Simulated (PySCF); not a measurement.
Timings for C6H5: B97-2 and PBE0

C6H5 (SMILES C#Cc1c[c+]1C) has 11 atoms, and is taken here with a charge of +1 and with spin multiplicity 1. A TDDFT calculation at the PBE0/def2-SVPD level (160 basis functions) needed 13 s in PySCF, on 1 thread of an Arm Neoverse V1. Every run below took under a minute.

Neighbour distances: C–C 1.21 to 1.43 Å, C–H 1.06 to 1.10 Å. TDDFT calculations with polarisability, computed with PySCF 2.14.0 (with in-house routines). Settings: def2-SVPD (160 functions); density fitting. Hardware for each run: 1 thread of an Arm Neoverse V1.

Method  Lowest singlet excitation (eV)  HOMO–LUMO gap (eV)  Wall time  Notes
B97-2   3.88                            5.49                14 s       3 singlets and 2 triplets; also fields on a grid
PBE0    3.88                            5.78                13 s       6 singlets and 2 triplets

No ratio is drawn from the two times, since the runs differ in settings.

Times are wall-clock times, each measured once on a host shared with other jobs, which makes it rough. Results belong to these settings; their convergence is not shown here.
